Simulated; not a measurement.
What HF and r²SCAN cost for Ga2H2Cl2F2

Ga2H2Cl2F2 has 8 atoms, and is taken here as neutral and with spin multiplicity 1. A run at the r²SCAN-D4/def2-SVP level (138 basis functions) finished in 3.6 s, on 2 threads of an Arm Neoverse V2. Every run below took under ten seconds.

Neighbour distances: Ga–Ga 2.76 Å, Ga–Cl 2.06 to 2.07 Å, Ga–F 1.79 to 1.81 Å. No bond of normal length joins Ga2Cl2F2, H and H, which come within 0.82 Å. Single points, computed with an electronic-structure code. Each one ran with 2 threads of an Arm Neoverse V2.

Method     Basis                     Energy (hartree)  HOMO–LUMO gap (eV)  Wall time  Notes
r²SCAN-D4  def2-SVP (138 functions)  −4970.08128       4.45                3.6 s      no search from other starts
HF         STO-3G (66 functions)     −4908.22933       –                   1.6 s

No ratio is drawn from the two times, since the runs differ in settings.

The r²SCAN-D4/def2-SVP run was launched with:
    dft run input.yaml --threads 2 --pin off --max-ram 6090MiB --events-out events.jsonl --progress --plain --runs-dir runs

Each time is the wall time of a single run on a host shared with other jobs, which makes it rough. The times of the program are those of a development build of December 2026. Unless noted, its times include a search for a lower state from other starts. Results belong to these settings; their convergence is not shown here.
